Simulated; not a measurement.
# Timings for C7H4ClF: r²SCAN, CCSD(T) and more

C7H4ClF (SMILES Fc1c(Cl)ccc2c1C2) has 13 atoms, and is taken here as neutral and with spin multiplicity 1. A run at the CCSD(T)/def2-SVP level (150 basis functions) took 2.0 min, on 2 threads of an AMD EPYC 7R43 (Zen 3).

Neighbour distances: C–Cl 1.74 Å, C–F 1.34 Å, C–C 1.37 to 1.51 Å, C–H 1.10 to 1.11 Å. Single points, computed with an electronic-structure code. Each run used 2 threads of an AMD EPYC 7R43 (Zen 3).

| Method | Basis | Energy (hartree) | Correlation energy (hartree) | HOMO–LUMO gap (eV) | Dipole (D) | Wall time | Notes |
| --- | --- | --- | --- | --- | --- | --- | --- |
| PBE0 | def2-SVPD (222 functions) | −828.14389 | – | 6.30 | 2.87 | 22 s | also forces |
| MP2 | def2-TZVPP (346 functions) | −827.90288 | −1.53307 | – | – | 37 s | 13 frozen orbitals |
| CCSD(T) | def2-SVP (150 functions) | −827.11464 | −1.31856 | – | – | 2.0 min | 13 frozen orbitals |

No ratio to PBE0/def2-SVPD is drawn for MP2/def2-TZVPP or CCSD(T)/def2-SVP, since the runs differ in settings.

Another geometry was used too. Neighbour distances: C–Cl 1.73 Å, C–F 1.34 Å, C–C 1.35 to 1.49 Å, C–H 1.08 Å. Single point, computed with an electronic-structure code. Settings: def2-SVP (150 functions); no search from other starts. r²SCAN-D4 took 6.0 s on 2 threads of an AMD EPYC 7R43 (Zen 3). Result: energy −828.45187 hartree, HOMO–LUMO gap 4.82 eV.

The CCSD(T)/def2-SVP run was launched with `dft run input.yaml --threads 2 --pin off --max-ram 5220MiB --events-out events.jsonl --progress --plain --runs-dir runs`.

Times are wall-clock times, each measured once on a host shared with other jobs, which makes it rough. The times of the program are those of a development build of December 2026. Unless noted, its times include a search for a lower state from other starts. The results hold for the settings shown, and need not be converged.
